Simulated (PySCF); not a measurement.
# How long does WP04 take for C4H12S3Si?

C4H12S3Si (SMILES CS[Si](C)(SC)SC) has 20 atoms, and is taken here as neutral and with spin multiplicity 1. An NMR calculation at the WP04/6-31G* level (152 basis functions) finished in 39 s in PySCF, on 1 thread of an Arm Neoverse V2.

Neighbour distances: Si–S 2.15 to 2.17 Å, C–S 1.82 Å, Si–C 1.90 Å, C–H 1.08 to 1.09 Å. NMR calculations, computed with PySCF 2.14.0 (with in-house routines). Settings: 6-31G* (152 functions); density fitting. Each one ran with 1 thread of an Arm Neoverse V2.
- KT2: 39 s; mean C shielding 183.3 ppm, mean H shielding 30.70 ppm, HOMO–LUMO gap 4.70 eV
- WP04 (also field gradients and fields on a grid): 39 s; mean C shielding 173.3 ppm, mean H shielding 31.09 ppm, HOMO–LUMO gap 6.12 eV

No cost ratio is given, since the runs differ in settings.

Each time is the wall time of a single run on a shared host, where other jobs can slow it. Results belong to these settings; their convergence is not shown here.
